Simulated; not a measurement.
Timings for AgCl2: PBE, CCSD(T) and more

AgCl2 (SMILES ClCl.[Ag+]) has 3 atoms, and is taken here with a charge of +1 and with spin multiplicity 1. A run at the CCSD(T)/def2-TZVPPD level (158 basis functions) needed 13 s, on 2 threads of an Intel Xeon Platinum 8488C (Sapphire Rapids). Every run below took under a minute.

Neighbour distances: Cl–Cl 1.99 Å. No bond of normal length joins Ag and Cl2, which come within 3.12 Å. Single points, computed with an electronic-structure code. Settings: def2-TZVPPD (158 functions); core potential. Hardware for each run: 2 threads of an Intel Xeon Platinum 8488C (Sapphire Rapids).

Method     Energy (hartree)  Correlation energy (hartree)  HOMO–LUMO gap (eV)  Wall time  Notes
PBE-D4     −1066.73989       –                             –                   1.1 s
r²SCAN-D4  −1067.08045       –                             –                   1.9 s
B3LYP-D4   −1067.18599       –                             –                   1.7 s
PBE0-D4    −1066.79700       –                             3.76                1.6 s
ωB97M-V    −1066.99724       –                             –                   4.3 s
CCSD(T)    −1065.92237       −1.04375                      –                   13 s       10 frozen orbitals

With matching settings and hardware, r²SCAN-D4 took about 1.8 times as long as PBE-D4, ωB97M-V about 4.1 times and CCSD(T) about 12 times.

The CCSD(T) run was launched with:
    dft run in.yaml --threads 2 --pin off --events-out ev --progress --plain --max-ram 5222MiB

Each time is the wall time of a single run on a shared host, where other jobs can slow it. The times of the program are those of a development build of December 2026. Unless noted, its times include a search for a lower state from other starts. The results hold for the settings shown, and need not be converged.
